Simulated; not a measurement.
# The cost of calculations on CaGa63HO96

The system is a supercell of composition CaGa63HO96 with a charge of +1 per cell. A run at the r²SCAN level (161 atoms, 1×1×1 k mesh) took 13 s, on one NVIDIA H100 GPU and 4 threads of an AMD EPYC 7R13 (Zen 3). Every run below took under five minutes.

Cell: 161 atoms, edges of 12.456, 12.333 and 11.754 Å, angles of 90°, 103.7° and 90°, 10.90 Å³ per atom. Single points with forces, computed with an electronic-structure code. Settings: spin-polarised; total moment held. Hardware for each run: one NVIDIA H100 GPU and 4 threads of an AMD EPYC 7R13 (Zen 3).

| Method | Basis | k mesh | Gap (eV) | Largest force (eV/Å) | Net moment (μB) | Wall time | Notes |
| --- | --- | --- | --- | --- | --- | --- | --- |
| PBE | PAW (an earlier set), 420 eV | 2×2×2 shifted | none | 0.038 | 1.00 | 87 s | started from an earlier run; also populations, field gradients and analysis of states |
| r²SCAN | PAW (an earlier set), 500 eV | 1×1×1 | 0.05 | 0.312 | 1.00 | 13 s |  |

No ratio is drawn from the two times, since the runs differ in settings.

Times are wall-clock times, each measured once on a shared host, where other jobs can slow it. Other jobs may have used the GPU too. The program was a development build of December 2026, and later builds may differ in speed. With spin, its times can include a search for a lower state. Gaps lie between the cell's highest filled and lowest empty level on the k mesh. The results hold for the settings shown, and need not be converged.
